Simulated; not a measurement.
# CH5AlOSiTe at 11 levels of theory: results, times and hardware

CH5AlOSiTe has 10 atoms, and is taken here as neutral and with spin multiplicity 1. A run at the CCSD(T)/def2-TZVPP level (266 basis functions) took 4.6 min, on 4 threads of an Arm Neoverse V1. Every run below took under five minutes.

Neighbour distances include: Si–Te 2.61 Å, Al–Te 2.86 Å, C–Te 2.19 Å, Al–Si 2.40 Å. Single points, computed with an electronic-structure code. Settings: core potential. Hardware for each run: 4 threads of an Arm Neoverse V1.

| Method | Basis | Energy (hartree) | Correlation energy (hartree) | HOMO–LUMO gap (eV) | Dipole (D) | Wall time | Notes |
| --- | --- | --- | --- | --- | --- | --- | --- |
| LDA | def2-TZVPP (266 functions) | −912.82352 | – | 3.20 | – | 1.6 s |  |
| revPBE-D4 | def2-TZVPP (266 functions) | −916.27014 | – | 3.37 | – | 2.5 s |  |
| B97M-V | def2-TZVPP (266 functions) | −916.17895 | – | 3.84 | – | 14 s |  |
| r²SCAN-D4 | def2-TZVPP (266 functions) | −916.33409 | – | 3.72 | 1.89 | 6.0 s | also forces |
| HSE06-D4 | def2-TZVPP (266 functions) | −915.97231 | – | 4.57 | – | 4.8 s |  |
| LC-ωPBE | def2-TZVPP (266 functions) | −916.11218 | – | 9.75 | – | 3.6 s |  |
| PBE0-D4 | def2-TZVPP (266 functions) | −915.99252 | – | 5.34 | – | 4.4 s |  |
| PBE-QIDH | def2-TZVPP (266 functions) | −915.62275 | – | – | – | 8.0 s | 16 frozen orbitals |
| MP2 | def2-QZVPP (486 functions) | −914.82958 | −1.27084 | – | – | 28 s | 16 frozen orbitals |
| RPA@PBE | def2-TZVPP (266 functions) | −915.08044 | −1.62160 | – | – | 7.5 s | 16 frozen orbitals |
| CCSD(T) | def2-TZVPP (266 functions) | −914.65458 | −1.11841 | – | – | 4.6 min | 16 frozen orbitals |

With matching settings and hardware, PBE-QIDH/def2-TZVPP took about 5.0 times as long as LDA/def2-TZVPP, RPA@PBE/def2-TZVPP about 4.7 times and CCSD(T)/def2-TZVPP about 170 times. No ratio to LDA/def2-TZVPP is drawn for r²SCAN-D4/def2-TZVPP or MP2/def2-QZVPP, since the runs differ in settings.

The CCSD(T)/def2-TZVPP run was launched with `dft run in.yaml --threads 4 --pin off --events-out ev --progress --plain --max-ram 10444MiB`.

Times are wall-clock times, each measured once on a shared host, where other jobs can slow it. The program was a development build of December 2026, and later builds may differ in speed. Unless noted, its times include a search for a lower state from other starts. Results belong to these settings; their convergence is not shown here.
